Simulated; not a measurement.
# Timings for CH5NOS: HF and r²SCAN

CH5NOS (SMILES NCSO) has 9 atoms, and is taken here as neutral and with spin multiplicity 1. A run at the r²SCAN-D4/def2-SVP level (85 basis functions) needed 1.0 s, on 2 threads of an Arm Neoverse V2. Every run below took under ten seconds.

Neighbour distances include: S–O 1.66 Å, C–S 1.83 Å, C–N 1.44 Å, O–H 0.96 Å. Single points, run with an electronic-structure code. Each run used 2 threads of an Arm Neoverse V2.
- r²SCAN-D4 (def2-SVP, 85 functions; no search from other starts): 1.0 s; energy −568.86152 hartree
- HF (STO-3G, 29 functions): 0.08 s; energy −561.01728 hartree

No cost ratio is given, since the runs differ in settings.

The r²SCAN-D4/def2-SVP run was launched with `dft run input.yaml --threads 2 --pin off --max-ram 4350MiB --events-out events.jsonl --progress --plain --runs-dir runs`.

Times are wall-clock times, each measured once on a shared host, where other jobs can slow it. The times of the program are those of a development build of December 2026. Unless noted, its times include a search for a lower state from other starts. The results hold for the settings shown, and need not be converged.
